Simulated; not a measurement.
# Timings for C4H6Mg: PBE, CCSD(T) and more

C4H6Mg has 11 atoms, and is taken here as neutral and with spin multiplicity 1. A run at the CCSD(T)/def2-TZVP level (192 basis functions) finished in 77 s, on 4 threads of an AMD EPYC 7R43 (Zen 3), building on an earlier run. Every run below took under five minutes.

Neighbour distances: Mg–C 2.08 Å, C–C 1.34 Å, C–H 1.10 Å. Single points, run with an electronic-structure code. Settings: def2-TZVP (192 functions); no search from other starts; started from an earlier run. Hardware for each run: 4 threads of an AMD EPYC 7R43 (Zen 3).

| Method | Energy (hartree) | Correlation energy (hartree) | HOMO–LUMO gap (eV) | Wall time | Notes |
| --- | --- | --- | --- | --- | --- |
| LDA | −353.65590 | – | 3.97 | 1.3 s |  |
| PBE-D4 | −355.75348 | – | 4.10 | 1.8 s |  |
| B97M-V | −356.04831 | – | 4.59 | 6.5 s |  |
| r²SCAN-D4 | −355.96186 | – | 4.56 | 3.7 s |  |
| HF | −354.55283 | – | 10.96 | 1.5 s |  |
| r²SCAN0-D4 | −355.93879 | – | 6.44 | 4.5 s |  |
| r²SCANh-D4 | −355.95227 | – | 5.32 | 4.4 s |  |
| ωB97X-V | −356.00513 | – | 10.16 | 8.0 s |  |
| PBE-QIDH | −355.71612 | – | – | 4.7 s | 5 frozen orbitals |
| RPA@PBE | −355.87306 | −1.36319 | – | 4.9 s | 5 frozen orbitals |
| CCSD(T) | −355.46819 | −0.91535 | – | 77 s | 5 frozen orbitals |

No ratio to PBE-D4 is drawn for the higher levels, because of a start from an earlier run.

The CCSD(T) run was launched with `dft run in.yaml --threads 4 --pin off --events-out ev --progress --plain --max-ram 3916MiB`.

Each time is the wall time of a single run on a shared host, where other jobs can slow it. The times of the program are those of a development build of December 2026. Results belong to these settings; their convergence is not shown here.
